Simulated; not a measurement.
WNH3S2O: results and run times by method

WNH3S2O (SMILES [NH2][W]([OH])(=[S])=[S]) has 8 atoms, and is taken here as neutral and with spin multiplicity 3, which need not be its ground state. A run at the PBE0/def2-TZVPD level (239 basis functions) needed 34 s, on 2 threads of an Intel Xeon 6975P-C (Granite Rapids). Every run below took under a minute.

Neighbour distances include: W–S 2.13 Å, W–O 1.88 Å, W–N 1.92 Å, O–H 0.96 Å. Single point, run with an electronic-structure code. Settings: def2-TZVPD (239 functions); unrestricted; core potential. PBE0 took 34 s on 2 threads of an Intel Xeon 6975P-C (Granite Rapids). Result: energy −995.00994 hartree.

Another geometry was used too. Neighbour distances include: W–S 2.18 Å, W–O 1.84 Å, W–N 1.96 Å, O–H 0.97 Å. Single point, run with an electronic-structure code. Settings: def2-SVP (111 functions); unrestricted; no search from other starts; core potential. r²SCAN-D4 took 3.9 s on 2 threads of an Intel Xeon 6975P-C (Granite Rapids). Result: energy −994.92055 hartree.

The PBE0/def2-TZVPD run was launched with:
    dft run input.yaml --threads 2 --pin off --max-ram 5220MiB --events-out events.jsonl --progress --plain --runs-dir runs

Each time is the wall time of a single run on a shared host, where other jobs can slow it. The times of the program are those of a development build of December 2026. Unless noted, its times include a search for a lower state from other starts. The results hold for the settings shown, and need not be converged.
